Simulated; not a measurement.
# The cost of calculations on Li3Cl3

Li3Cl3 has 6 atoms, and is taken here as neutral and with spin multiplicity 1. A run at the CCSD(T)/def2-TZVPP level (183 basis functions) took 33 s, on 4 threads of an Arm Neoverse V2, building on an earlier run. Every run below took under a minute.

Neighbour distances: Li–Cl 2.18 to 2.48 Å, Li–Li 2.40 to 3.02 Å. Single points, computed with an electronic-structure code. Settings: no search from other starts; started from an earlier run. Each one ran with 4 threads of an Arm Neoverse V2.

| Method | Basis | Energy (hartree) | Correlation energy (hartree) | HOMO–LUMO gap (eV) | Dipole (D) | Wall time | Notes |
| --- | --- | --- | --- | --- | --- | --- | --- |
| PBE-D4 | def2-TZVP (153 functions) | −1402.91237 | – | 4.40 | 6.04 | 1.4 s | also forces |
| r²SCAN-D4 | def2-TZVP (153 functions) | −1403.44782 | – | 5.37 | – | 2.7 s |  |
| B3LYP-D4 | def2-TZVP (153 functions) | −1403.62737 | – | 5.77 | – | 1.7 s |  |
| LC-ωPBE | def2-TZVP (153 functions) | −1403.13500 | – | 10.47 | – | 1.4 s |  |
| PBE0-D4 | def2-TZVP (153 functions) | −1403.04025 | – | 6.32 | – | 1.4 s |  |
| CCSD(T) | def2-TZVPP (183 functions) | −1402.03981 | −0.79563 | – | – | 33 s | 15 frozen orbitals |

No ratio to PBE-D4/def2-TZVP is drawn for the higher levels, since the runs differ in settings.

The CCSD(T)/def2-TZVPP run was launched with `dft run in.yaml --threads 4 --pin off --events-out ev --progress --plain --max-ram 3916MiB`.

Each time is the wall time of a single run on a host shared with other jobs, which makes it rough. The times of the program are those of a development build of December 2026. The results hold for the settings shown, and need not be converged.
